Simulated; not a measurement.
# How long does r²SCAN take for GaSi2H3?

GaSi2H3 has 6 atoms, and is taken here as neutral and with spin multiplicity 1. A run at the r²SCAN-D4/def2-SVP level (83 basis functions) needed 4.5 s, on 1 thread of an AMD EPYC (Zen 3). Every run below took under ten seconds.

Neighbour distances: Ga–Si 2.47 to 2.57 Å, Si–Si 2.36 Å, Ga–H 1.71 Å, Si–H 1.54 Å. No bond of normal length joins GaSi2H2 and H, which come within 2.08 Å. Single points, run with an electronic-structure code. Hardware for each run: 1 thread of an AMD EPYC (Zen 3).

| Method | Basis | Energy (hartree) | HOMO–LUMO gap (eV) | Wall time | Notes |
| --- | --- | --- | --- | --- | --- |
| r²SCAN-D4 | def2-SVP (83 functions) | −2505.02426 | 0.93 | 4.5 s | no search from other starts |
| HF | STO-3G (39 functions) | −2473.58474 | – | 1.8 s |  |

No ratio is drawn from the two times, since the runs differ in settings.

The r²SCAN-D4/def2-SVP run was launched with `dft run input.yaml --threads 1 --pin off --max-ram 2610MiB --events-out events.jsonl --progress --plain --runs-dir runs`.

Times are wall-clock times, each measured once on a host shared with other jobs, which makes it rough. The program was a development build of December 2026, and later builds may differ in speed. Unless noted, its times include a search for a lower state from other starts. The results hold for the settings shown, and need not be converged.
